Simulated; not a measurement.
# Timings for MgSi2NH7O: HF and r²SCAN

MgSi2NH7O has 12 atoms, and is taken here as neutral and with spin multiplicity 1. A run at the r²SCAN-D4/def2-SVP level (117 basis functions) needed 2.4 s, on 2 threads of an Arm Neoverse V2. Every run below took under ten seconds.

Neighbour distances include: Mg–Si 2.47 Å, Si–N 1.72 to 1.80 Å, Mg–O 2.32 Å, N–O 1.47 Å. Single points, run with an electronic-structure code. Each run used 2 threads of an Arm Neoverse V2.
- r²SCAN-D4 (def2-SVP, 117 functions; no search from other starts): 2.4 s; energy −912.68530 hartree, HOMO–LUMO gap 4.26 eV
- HF (STO-3G, 44 functions): 0.16 s; energy −899.95268 hartree

No cost ratio is given, since the runs differ in settings.

The r²SCAN-D4/def2-SVP run was launched with `dft run input.yaml --threads 2 --pin off --max-ram 5220MiB --events-out events.jsonl --progress --plain --runs-dir runs`.

Times are wall-clock times, each measured once on a host shared with other jobs, which makes it rough. The program was a development build of December 2026, and later builds may differ in speed. Unless noted, its times include a search for a lower state from other starts. The results hold for the settings shown, and need not be converged.
